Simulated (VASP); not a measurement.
# What revPBE and r²SCAN cost for Ba2WZnN6

The system is a crystal of composition Ba2WZnN6. A relaxation of cell and atoms at the r²SCAN level (10 atoms, 7×7×7 k mesh) finished in 2.4 h in VASP, with 1 MPI rank on an AMD EPYC (Zen 5).

Starting cell: 10 atoms, space group Fm-3m, edges of 5.844 Å, angles of 60°, 14.11 Å³ per atom. Relaxation of cell and atoms, run with VASP 6.6.1. Settings: plane waves to 660 eV with PAW (Ba_sv, N, W_sv, Zn); a 7×7×7 k mesh; no spin polarisation. r²SCAN took 2.4 h with 1 MPI rank on an AMD EPYC (Zen 5). Result: relaxed volume 14.27 Å³/atom, no gap.

The time of r²SCAN includes a first relaxation with PBE, which took 20 min.

The cell is the same as at the start above. Single point with forces and stress, run with VASP 6.6.1. Settings: plane waves to 600 eV with PAW (Ba_sv, N, W_sv, Zn); a 4×4×4 k mesh; no spin polarisation. revPBE took 93 s with 1 MPI rank on an AMD EPYC (Zen 5). Result: no gap, pressure 22.8 GPa, largest force 5.257 eV/Å.

The forces show that the atoms are well away from equilibrium.

Each step of the r²SCAN run was launched with `mpirun -np 1 vasp_std > vasp.out`.

Times are wall-clock times, each measured once on a host shared with other jobs, which makes it rough. The results hold for the settings shown, and need not be converged.
